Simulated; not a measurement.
# How long does HSE06 take for ZrSi11N16?

The system is a supercell of composition ZrSi11N16. A run at the HSE06 level (28 atoms, 1×1×1 shifted k mesh) finished in 9.7 s, on 8 threads of an Arm Neoverse V1, building on an earlier run.

Cell: 28 atoms, edges of 7.663, 7.663 and 5.852 Å, angles of 90°, 90° and 120°, 10.63 Å³ per atom. Single points with forces, run with an electronic-structure code. Settings: a 1×1×1 shifted k mesh; no spin polarisation. Hardware for each run: 8 threads of an Arm Neoverse V1.

| Method | Basis | Gap (eV) | Largest force (eV/Å) | Wall time | Notes |
| --- | --- | --- | --- | --- | --- |
| LDA | PAW (an earlier set), 420 eV | 4.03 | 0.083 | 1.4 s |  |
| PBE | PAW (an earlier set), 550 eV | 4.16 | 0.014 | 2.3 s |  |
| r²SCAN | PAW (an earlier set), 500 eV | 4.66 | 0.234 | 2.8 s |  |
| HSE06 | PAW (an earlier set), 420 eV | 5.63 | 0.172 | 9.7 s | started from an earlier run; also populations and analysis of states |

No ratio to PBE is drawn for r²SCAN or HSE06, since the runs differ in settings. From LDA to HSE06 the gap goes from 4.03 to 5.63 eV.

The HSE06 run was launched with `dft run input.yaml --threads 8 --pin off --max-ram 18841MiB --backend cpu --events-out ev --progress --plain --runs-dir out`.

Each time is the wall time of a single run on a host shared with other jobs, which makes it rough. The times of the program are those of a development build of December 2026. Gaps lie between the cell's highest filled and lowest empty level on the k mesh. The 1×1×1 mesh is coarse, and a denser one would cost more. The results hold for the settings shown, and need not be converged.
